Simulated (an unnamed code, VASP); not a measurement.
# What PBE and HSE06 cost for MgYTl

The system is a crystal of composition MgYTl. A run at the HSE06 level (9 atoms, 2×2×3 k mesh) needed 16 min in VASP, with 4 MPI ranks on an Intel Xeon Platinum 8488C (Sapphire Rapids).

Cell: 9 atoms, space group P-62m, edges of 8.144, 8.144 and 4.399 Å, angles of 90°, 90° and 60°, 28.07 Å³ per atom. Single point with forces and stress, computed with VASP 6.6.1. Settings: plane waves to 520 eV with PAW (Mg, Tl_d, Y_sv); a 2×2×3 k mesh; no spin polarisation. HSE06 (PRECFOCK = Fast) took 16 min with 4 MPI ranks on an Intel Xeon Platinum 8488C (Sapphire Rapids). Result: no gap, pressure −4.2 GPa, largest force 0.155 eV/Å.

The time of HSE06 includes a first step with PBE, which took 38 s.

Starting cell: 9 atoms, space group P-62m, edges of 7.531, 7.531 and 4.630 Å, angles of 90°, 90° and 120°, 25.27 Å³ per atom. Relaxation of cell and atoms, computed with the unnamed code. Settings: plane waves to 420 eV with PAW; a 6×6×8 k mesh; no spin polarisation; PBE. Result: relaxed volume 25.77 Å³/atom, no gap.

Each step of the HSE06 run was launched with `mpirun -np 4 vasp_std > vasp.out`.

Times are wall-clock times, each measured once on a shared host, where other jobs can slow it. The 2×2×3 mesh is coarse, and a denser one would cost more. Results belong to these settings; their convergence is not shown here.
